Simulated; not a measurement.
# How long does r²SCAN take for AlSi2NH3Cl?

AlSi2NH3Cl has 8 atoms, and is taken here as neutral and with spin multiplicity 1. A run at the r²SCAN-D4/def2-SVP level (101 basis functions) took 1.5 s, on 2 threads of an Intel Xeon Platinum 8375C (Ice Lake).

Neighbour distances include: Al–Cl 2.03 Å, Al–Si 2.43 Å, Si–N 1.72 to 1.73 Å, Al–N 1.88 Å. Single points, computed with an electronic-structure code. Each run used 2 threads of an Intel Xeon Platinum 8375C (Ice Lake).
- r²SCAN-D4 (def2-SVP, 101 functions; no search from other starts): 1.5 s; energy −1337.61660 hartree, HOMO–LUMO gap 2.08 eV
- HF (STO-3G, 44 functions): 0.20 s; energy −1320.32595 hartree

No cost ratio is given, since the runs differ in settings.

The r²SCAN-D4/def2-SVP run was launched with `dft run input.yaml --threads 2 --pin off --max-ram 4350MiB --events-out events.jsonl --progress --plain --runs-dir runs`.

Each time is the wall time of a single run on a shared host, where other jobs can slow it. The program was a development build of December 2026, and later builds may differ in speed. Unless noted, its times include a search for a lower state from other starts. Results belong to these settings; their convergence is not shown here.
